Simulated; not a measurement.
# Timings for ScCuO2: PBE and r²SCAN

The system is a crystal of composition ScCuO2. A run at the r²SCAN level (8 atoms, 8×8×4 k mesh) needed 23 s, on 2 threads of an Arm Neoverse V2. Every run below took under a minute.

Cell: 8 atoms, space group P4/nmm, edges of 3.043, 3.043 and 9.391 Å, angles of 90°, 10.87 Å³ per atom. Single points with forces, stress and bands on a path, computed with an electronic-structure code. Settings: an 8×8×4 k mesh; no spin polarisation. Each one ran with 2 threads of an Arm Neoverse V2.

| Method | Basis | Gap (eV) | Pressure (GPa) | Largest force (eV/Å) | Wall time |
| --- | --- | --- | --- | --- | --- |
| PBE | PAW, 420 eV | none | 4.4 | 0.195 | 8.2 s |
| r²SCAN | PAW, 500 eV | none | 0.0 | 0.003 | 23 s |

No cost ratio is given, since the runs differ in settings.

The r²SCAN run was launched with `dft run input.yaml --threads 2 --pin off --max-ram 3686MiB --backend cpu --events-out ev --progress --plain --runs-dir out`.

Times are wall-clock times, each measured once on a shared host, where other jobs can slow it. The program was a development build of December 2026, and later builds may differ in speed. Results belong to these settings; their convergence is not shown here.
